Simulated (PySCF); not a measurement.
# C4H7N: results and run times by method

C4H7N has 12 atoms, and is taken here as neutral and with spin multiplicity 1. A run at the ωB97X-D3(BJ)/ma-def2-TZVP level (217 basis functions) needed 18 s in PySCF, on 1 thread of an Intel Xeon at 2.7 GHz. Every run below took under five minutes.

Neighbour distances: C–N 1.37 Å, C–C 1.49 to 1.54 Å, N–H 1.03 Å, C–H 1.10 to 1.11 Å. Single point, computed with PySCF 2.14.0 (with in-house routines). Settings: ma-def2-TZVP (217 functions); density fitting. ωB97X-D3(BJ) took 18 s on 1 thread of an Intel Xeon at 2.7 GHz. Result: energy −211.49119 hartree, HOMO–LUMO gap 10.85 eV, dipole 3.01 D.

Another geometry was used too. Neighbour distances: C–N 1.26 Å, C–C 1.46 to 1.51 Å, N–H 1.02 Å, C–H 1.08 to 1.10 Å. Single point, run with PySCF 2.14.0. Settings: ANO-RCC-VDZ (59 functions); sfX2C. CAM-B3LYP took 1.7 min on 1 thread of an Arm Neoverse V1. Result: energy −211.28353 hartree, HOMO–LUMO gap 9.74 eV, dipole 2.26 D.

The CAM-B3LYP/ANO-RCC-VDZ run was launched with `OMP_NUM_THREADS=1 python job.py`.

Times are wall-clock times, each measured once on a shared host, where other jobs can slow it. The results hold for the settings shown, and need not be converged.
